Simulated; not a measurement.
# The cost of calculations on PaSi2

The system is a crystal of composition PaSi2. A run at the r²SCAN level (3 atoms, 12×12×12 k mesh) needed 34 s, on 2 threads of an AMD EPYC 9R45 (Zen 5). Every run below took under a minute.

Cell: 3 atoms, space group I4/mmm, edges of 4.845 Å, angles of 131.3°, 131.3° and 71.3°, 20.93 Å³ per atom. Single points with forces and stress, computed with an electronic-structure code. Settings: a 12×12×12 k mesh. Each one ran with 2 threads of an AMD EPYC 9R45 (Zen 5).
- PBE (plane waves to 420 eV with PAW; no spin polarisation): 1.9 s; no gap, pressure 0.0 GPa, largest force 0.010 eV/Å
- r²SCAN (plane waves to 500 eV with PAW; spin-polarised; also populations and fields on a grid): 34 s; no gap, pressure 0.1 GPa, largest force 0.217 eV/Å, net moment 0.40 μB

No cost ratio is given, since the runs differ in settings.

The r²SCAN run was launched with `dft run input.yaml --threads 2 --pin off --max-ram 3072MiB --backend cpu --events-out ev --progress --plain --runs-dir out`.

Times are wall-clock times, each measured once on a shared host, where other jobs can slow it. The program was a development build of December 2026, and later builds may differ in speed. With spin, its times can include a search for a lower state. Results belong to these settings; their convergence is not shown here.
